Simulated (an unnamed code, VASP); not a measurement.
# Ba2ZnBi2: results and run times by method

The system is a crystal of composition Ba2ZnBi2. A relaxation of cell and atoms at the r²SCAN+rVV10 level (5 atoms, 6×6×6 k mesh) needed 4.0 min in the unnamed code, on 2 threads of an Arm Neoverse N1.

Starting cell: 5 atoms, space group I4/mmm, edges of 9.220 Å, angles of 148.3°, 148.3° and 45.4°, 43.12 Å³ per atom. Relaxation of cell and atoms, run with the unnamed code. Settings: plane waves to 500 eV with PAW; a 6×6×6 k mesh; no spin polarisation. r²SCAN+rVV10 took 4.0 min on 2 threads of an Arm Neoverse N1. Result: relaxed volume 44.21 Å³/atom, gap 0.18 eV.

Another cell: 5 atoms, space group I4/mmm, edges of 9.895 Å, angles of 153.5°, 153.5° and 37.8°, 38.52 Å³ per atom. Single point with forces, stress and fields on a grid, computed with VASP 6.6.1. Settings: plane waves to 500 eV with PAW (Ba_sv, Bi_d, Zn); a 6×6×6 k mesh; no spin polarisation; PBEsol, with 1 MPI rank on an Intel Xeon. Result: no gap, pressure 0.2 GPa, largest force 0.046 eV/Å.

The r²SCAN+rVV10 run was launched with `dft run input.yaml --threads 2 --pin off --max-ram 2211MiB --backend cpu --events-out ev --progress --plain --runs-dir out`.

Times are wall-clock times, each measured once on a shared host, where other jobs can slow it. The unnamed code was a development build of December 2026, and later builds may differ in speed. Gaps are read on the k mesh, which can miss the band edges. Results belong to these settings; their convergence is not shown here.
